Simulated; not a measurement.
# How long does r²SCAN take for Si2NH4F?

Si2NH4F (SMILES F.[Si-]#[N+][SiH3]) has 8 atoms, and is taken here as neutral and with spin multiplicity 1. A run at the r²SCAN-D4/def2-SVP level (84 basis functions) needed 4.5 s, on 2 threads of an Intel Xeon at 2.5 GHz (Skylake/Cascade Lake).

Neighbour distances: Si–N 1.62 to 1.73 Å, Si–H 1.46 to 1.47 Å, F–H 0.98 Å. No bond of normal length joins HF and Si2NH3, which come within 1.61 Å. Single points, computed with an electronic-structure code. Each one ran with 2 threads of an Intel Xeon at 2.5 GHz (Skylake/Cascade Lake).
- r²SCAN-D4 (def2-SVP, 84 functions; no search from other starts): 4.5 s; energy −735.54472 hartree
- HF (STO-3G, 32 functions): 0.88 s; energy −725.23521 hartree

No cost ratio is given, since the runs differ in settings.

The r²SCAN-D4/def2-SVP run was launched with `dft run input.yaml --threads 2 --pin off --max-ram 4350MiB --events-out events.jsonl --progress --plain --runs-dir runs`.

Each time is the wall time of a single run on a shared host, where other jobs can slow it. The program was a development build of December 2026, and later builds may differ in speed. Unless noted, its times include a search for a lower state from other starts. Results belong to these settings; their convergence is not shown here.
